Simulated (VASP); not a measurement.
# Lu2PN: results and run times by method

The system is a crystal of composition Lu2PN. A run at the r²SCAN level (4 atoms, 8×8×6 k mesh) took 13 min in VASP, with 1 MPI rank on an AMD EPYC (Zen 5).

Cell: 4 atoms, space group P4/mmm, edges of 3.643, 3.643 and 5.196 Å, angles of 90°, 17.24 Å³ per atom. Single points with forces and stress, computed with VASP 6.6.1. Settings: no spin polarisation.

| Method | Basis | k mesh | Gap (eV) | Pressure (GPa) | Wall time | Hardware | Notes |
| --- | --- | --- | --- | --- | --- | --- | --- |
| LDA | PAW (Lu, N, P), 600 eV | 6×6×4 | none | −6.5 | 65 s | 1 MPI rank, AMD EPYC (Zen 5) |  |
| PBE | PAW (Lu, N, P), 600 eV | 8×8×6 | none | 1.8 | 2.1 min | 1 MPI rank, Intel Xeon | also fields on a grid |
| r²SCAN | PAW (Lu, N, P), 660 eV | 8×8×6 | none | 1.0 | 13 min | 1 MPI rank, AMD EPYC (Zen 5) | also fields on a grid |

No ratio to PBE is drawn for r²SCAN, since the runs differ in hardware and settings. The time of r²SCAN includes a first step with PBE, which took 3.1 min.

Each step of the r²SCAN run was launched with `mpirun -np 1 vasp_std > vasp.out`.

Each time is the wall time of a single run on a shared host, where other jobs can slow it. Results belong to these settings; their convergence is not shown here.
